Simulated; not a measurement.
C2HLiS: results and run times by method

C2HLiS has 5 atoms, and is taken here as neutral and with spin multiplicity 1. A run at the CCSD(T)/def2-TZVPP level (137 basis functions) needed 9.6 s, on 2 threads of an Arm Neoverse V2. Every run below took under ten seconds.

Neighbour distances include: C–S 1.65 Å, Li–S 2.32 Å, C–C 1.24 Å, Li–C 1.99 to 2.24 Å. Single points, computed with an electronic-structure code. Each one ran with 2 threads of an Arm Neoverse V2.

Method   Basis                       Energy (hartree)  Correlation energy (hartree)  HOMO–LUMO gap (eV)  Dipole (D)  Wall time  Notes
PBE0     def2-TZVPD (146 functions)  −482.29698        –                             4.43                5.50        2.4 s      also forces
CCSD(T)  def2-TZVPP (137 functions)  −481.88897        −0.57049                      –                   –           9.6 s      7 frozen orbitals

No cost ratio is given, since the runs differ in settings.

The CCSD(T)/def2-TZVPP run was launched with:
    dft run input.yaml --threads 2 --pin off --max-ram 4350MiB --events-out events.jsonl --progress --plain --runs-dir runs

Each time is the wall time of a single run on a host shared with other jobs, which makes it rough. The program was a development build of December 2026, and later builds may differ in speed. Unless noted, its times include a search for a lower state from other starts. The results hold for the settings shown, and need not be converged.
